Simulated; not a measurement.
# C2H10BrNSi2: results and run times by method

C2H10BrNSi2 (SMILES CC[SiH](N)[SiH2]Br) has 16 atoms, and is taken here as neutral and with spin multiplicity 3, which need not be its ground state. A run at the PBE0/def2-SVPD level (229 basis functions) took 20 s, on 4 threads of an Arm Neoverse V1. Every run below took under a minute.

Neighbour distances include: Si–Br 2.27 Å, Si–Si 2.36 Å, Si–N 1.75 Å, Si–C 1.90 Å. Single point, run with an electronic-structure code. Settings: def2-SVPD (229 functions); unrestricted. PBE0 took 20 s on 4 threads of an Arm Neoverse V1. Result: energy −3288.74607 hartree.

Another geometry was used too. Neighbour distances include: Si–Br 2.24 Å, Si–Si 2.31 Å, Si–N 1.72 Å, Si–C 1.91 Å. Single point, run with an electronic-structure code. Settings: def2-SVP (160 functions); unrestricted; no search from other starts. r²SCAN-D4 took 5.4 s on 4 threads of an Arm Neoverse V1. Result: energy −3289.28847 hartree.

The PBE0/def2-SVPD run was launched with `dft run input.yaml --threads 4 --pin off --max-ram 7830MiB --events-out events.jsonl --progress --plain --runs-dir runs`.

Times are wall-clock times, each measured once on a host shared with other jobs, which makes it rough. The times of the program are those of a development build of December 2026. Unless noted, its times include a search for a lower state from other starts. The results hold for the settings shown, and need not be converged.
